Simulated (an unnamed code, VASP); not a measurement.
# Timings for WGaN3: r²SCAN

The system is a crystal of composition WGaN3. A relaxation of cell and atoms at the r²SCAN+rVV10 level (5 atoms, 6×6×6 k mesh) took 54 min in VASP, with 1 MPI rank on an AMD EPYC (Zen 5).

Starting cell: 5 atoms, space group R3m, edges of 4.028 Å, angles of 87.9°, 13.05 Å³ per atom. Relaxation of cell and atoms, run with VASP 6.6.1. Settings: plane waves to 660 eV with PAW (Ga_d, N, W_sv); a 6×6×6 k mesh; no spin polarisation. r²SCAN+rVV10 took 54 min with 1 MPI rank on an AMD EPYC (Zen 5). Result: relaxed volume 13.23 Å³/atom, no gap.

The time of r²SCAN+rVV10 includes a first relaxation with PBE, which took 7.7 min.

Starting cell: 5 atoms, space group R3m, edges of 4.170 Å, angles of 89.8°, 14.50 Å³ per atom. Relaxation of cell and atoms, run with the unnamed code. Settings: plane waves to 420 eV with PAW; a 6×6×6 k mesh; no spin polarisation; PBEsol. Result: relaxed volume 13.05 Å³/atom, no gap.

Each step of the r²SCAN+rVV10 run was launched with `mpirun -np 1 vasp_std > vasp.out`.

Times are wall-clock times, each measured once on a host shared with other jobs, which makes it rough. The results hold for the settings shown, and need not be converged.
